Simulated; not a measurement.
The cost of calculations on RuTe

The system is a crystal of composition RuTe. A run at the r²SCAN+U level (2 atoms, 5×5×5 k mesh) needed 34 s, on 2 threads of an Arm Neoverse V1. Every run below took under a minute.

Cell: 2 atoms, space group F-43m, edges of 4.404 Å, angles of 60°, 30.19 Å³ per atom. Single points with forces and stress, run with an electronic-structure code.

Method    Basis              k mesh  Gap (eV)  Pressure (GPa)  Net moment (μB)  Wall time  Hardware                    Notes
PBE       all-electron LAPW  7×7×7   none      −10.5           –                25 s       1 thread, Arm Neoverse N1   no spin polarisation; also populations
r²SCAN+U  PAW, 500 eV        5×5×5   none      3.7             2.00             34 s       2 threads, Arm Neoverse V1  U = 6 eV on Ru; spin-polarised

No cost ratio is given, since the runs differ in hardware and settings.

The r²SCAN+U run was launched with:
    dft run input.yaml --threads 2 --pin off --max-ram 5632MiB --backend cpu --events-out ev --progress --plain --runs-dir out

Each time is the wall time of a single run on a shared host, where other jobs can slow it. The program was a development build of December 2026, and later builds may differ in speed. With spin, its times can include a search for a lower state. Some runs may not have reached the lowest state. The results hold for the settings shown, and need not be converged.
